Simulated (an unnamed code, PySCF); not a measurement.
# C4H10OS at 14 levels of theory: results, times and hardware

C4H10OS (SMILES CCS(=O)CC) has 16 atoms, and is taken here as neutral and with spin multiplicity 1. A run at the CCSD(T)/def2-TZVPP level (337 basis functions) needed 21 s in the unnamed code, on one NVIDIA H100 GPU and 2 threads of an AMD EPYC 7R13 (Zen 3).

Neighbour distances: S–O 1.49 Å, C–S 1.81 to 1.82 Å, C–C 1.51 Å, C–H 1.09 Å. Single points, computed with the unnamed code. Each one ran with one NVIDIA H100 GPU and 2 threads of an AMD EPYC 7R13 (Zen 3).

| Method | Basis | Energy (hartree) | Correlation energy (hartree) | HOMO–LUMO gap (eV) | Dipole (D) | Wall time | Notes |
| --- | --- | --- | --- | --- | --- | --- | --- |
| LDA | def2-TZVPP (337 functions) | −628.53905 | – | 5.06 | – | 14 s |  |
| BLYP-D4 | def2-TZVPP (337 functions) | −631.86250 | – | 5.06 | – | 11 s |  |
| B97M-V | def2-TZVPP (337 functions) | −631.82709 | – | 5.66 | – | 10 s |  |
| r²SCAN-D4 | def2-TZVPP (337 functions) | −631.78811 | – | 5.74 | 3.65 | 13 s | also forces |
| HSE06-D4 | def2-TZVPP (337 functions) | −631.52040 | – | 6.57 | – | 15 s |  |
| PBE0-D4 | def2-TZVPP (337 functions) | −631.54197 | – | 7.34 | – | 8.6 s |  |
| r²SCAN0-D4 | def2-TZVPP (337 functions) | −631.75706 | – | 7.83 | – | 10 s |  |
| B2PLYP | def2-TZVPP (337 functions) | −631.61394 | – | – | – | 15 s | 10 frozen orbitals |
| MP2 | def2-QZVPP (655 functions) | −630.99032 | −1.21153 | – | – | 13 s | 10 frozen orbitals |
| RPA@PBE | def2-TZVPP (337 functions) | −631.54507 | −1.86321 | – | – | 14 s | 10 frozen orbitals |
| CCSD(T) | def2-TZVPP (337 functions) | −630.99037 | −1.23516 | – | – | 21 s | 10 frozen orbitals |

No ratio to LDA/def2-TZVPP is drawn for the higher levels, because of different settings or a GPU on a shared host. A busy host probably lengthened these runs.

Another geometry was used too. Neighbour distances: S–O 1.46 Å, C–S 1.86 to 1.87 Å, C–C 1.51 to 1.52 Å, C–H 1.09 Å. Single points, computed with PySCF 2.14.0. Settings: 6-31G* (108 functions). Each run used 1 thread of an Intel Xeon at 2.7 GHz.

| Method | Energy (hartree) | Correlation energy (hartree) | HOMO–LUMO gap (eV) | Dipole (D) | Notes |
| --- | --- | --- | --- | --- | --- |
| PBE | −631.31209 | – | 5.33 | 3.17 |  |
| r²SCAN | −631.62326 | – | 5.82 | 3.32 |  |
| B3LYP | −631.80660 | – | 7.19 | 3.38 |  |
| B2PLYP | −631.36437 | – | – | – | 10 frozen orbitals |
| CCSD(T) | −630.52337 | −0.92224 | – | – | 10 frozen orbitals |

The CCSD(T)/def2-TZVPP run was launched with `dft run in.yaml --threads 2 --pin off --events-out ev --progress --plain --max-ram 32768MiB --backend cuda --devices 0, --max-vram 18GiB`.

Each time is the wall time of a single run on a host shared with other jobs, which makes it rough. Other jobs may have used the GPU too. The times of the unnamed code are those of a development build of December 2026. Unless noted, its times include a search for a lower state from other starts. The results hold for the settings shown, and need not be converged.
